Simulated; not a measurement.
# C4H10OS2: results and run times by method

C4H10OS2 (SMILES COC(C)SSC) has 17 atoms, and is taken here as neutral and with spin multiplicity 1. A run at the CCSD(T)/def2-SVP level (156 basis functions) finished in 23 s, on 4 threads of an Intel Xeon Platinum 8488C (Sapphire Rapids). Every run below took under a minute.

Neighbour distances include: S–S 2.07 Å, C–S 1.83 to 1.91 Å, C–O 1.39 to 1.41 Å, C–C 1.52 Å. Single points, computed with an electronic-structure code. Each one ran with 4 threads of an Intel Xeon Platinum 8488C (Sapphire Rapids).

| Method | Basis | Energy (hartree) | Correlation energy (hartree) | Wall time | Notes |
| --- | --- | --- | --- | --- | --- |
| MP2 | def2-TZVPP (379 functions) | −1028.60651 | −1.29374 | 8.7 s | 15 frozen orbitals |
| CCSD(T) | def2-SVP (156 functions) | −1027.90679 | −1.14039 | 23 s | 15 frozen orbitals |

No cost ratio is given, since the runs differ in settings.

Another geometry was used too. Neighbour distances include: S–S 2.02 Å, C–S 1.83 to 1.89 Å, C–O 1.38 to 1.41 Å, C–C 1.51 Å. Single point, run with an electronic-structure code. Settings: def2-SVP (156 functions); no search from other starts. r²SCAN-D4 took 1.5 s on 4 threads of an Intel Xeon Platinum 8488C (Sapphire Rapids). Result: energy −1029.42854 hartree.

The CCSD(T)/def2-SVP run was launched with `dft run input.yaml --threads 4 --pin off --max-ram 7830MiB --events-out events.jsonl --progress --plain --runs-dir runs`.

Each time is the wall time of a single run on a host shared with other jobs, which makes it rough. The times of the program are those of a development build of December 2026. Unless noted, its times include a search for a lower state from other starts. The results hold for the settings shown, and need not be converged.
